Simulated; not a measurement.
# The cost of calculations on Li32CF31

The system is a supercell of composition Li32CF31 with a charge of −2 per cell. A run at the HSE06 level (64 atoms, 1×1×1 shifted k mesh) needed 4.0 min, on 7 threads of an Arm Neoverse V2.

Cell: 64 atoms, edges of 8.015 Å, angles of 90°, 8.05 Å³ per atom. Single point with forces, populations and analysis of states, run with an electronic-structure code. Settings: plane waves to 420 eV with PAW; a 1×1×1 shifted k mesh; spin-polarised; symmetry off. HSE06 took 4.0 min on 7 threads of an Arm Neoverse V2. Result: gap 2.21 eV, largest force 0.061 eV/Å, net moment 1.00 μB.

Starting cell: 64 atoms, edges of 8.015 Å, angles of 90°, 8.05 Å³ per atom. Its atoms' positions may differ from those above. Relaxation of the atoms, computed with an electronic-structure code. Further output: populations. Settings: plane waves to 420 eV with PAW; a 1×1×1 shifted k mesh; spin-polarised; symmetry off. PBEsol took 58 s on 7 threads of an Arm Neoverse V2. Result: gap 0.50 eV, net moment 1.00 μB.

The HSE06 run was launched with `dft run in.yaml --threads 7 --pin off --max-ram 13300MiB --runs-dir r --events-out ev --progress --plain`.

Each time is the wall time of a single run on a shared host, where other jobs can slow it. The program was a development build of December 2026, and later builds may differ in speed. With spin, its times can include a search for a lower state. Gaps lie between the cell's highest filled and lowest empty level on the k mesh. The 1×1×1 mesh is coarse, and a denser one would cost more. The results hold for the settings shown, and need not be converged.
